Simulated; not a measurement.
# How long does PBE0 take for CaO?

The system is a periodic cell of composition CaO. A run at the PBE0 level (64 atoms, 1×1×1 k mesh) needed 25 s, on one NVIDIA GB300 GPU and 8 threads of an Arm Neoverse V2. Every run below took under a minute.

Cell: 64 atoms, space group P1, edges of 9.535 Å, angles of 90°, 13.55 Å³ per atom. Single points with forces, populations and analysis of states, run with an electronic-structure code. Settings: plane waves to 420 eV with PAW; a 1×1×1 k mesh; no spin polarisation. Hardware for each run: one NVIDIA GB300 GPU and 8 threads of an Arm Neoverse V2.

| Method | Gap (eV) | Largest force (eV/Å) | Wall time | Notes |
| --- | --- | --- | --- | --- |
| PBEsol | 2.96 | 5.985 | 4.3 s | also stress |
| PBE0 | 5.40 | 6.344 | 25 s |  |

No ratio is drawn from the two times, since the runs differ in settings. From PBEsol to PBE0 the gap goes from 2.96 to 5.40 eV. The forces show that the atoms are well away from equilibrium.

Times are wall-clock times, each measured once on a shared host, where other jobs can slow it. Other jobs may have used the GPU too. The times of the program are those of a development build of December 2026. Gaps are read on the k mesh, which can miss the band edges. The results hold for the settings shown, and need not be converged.
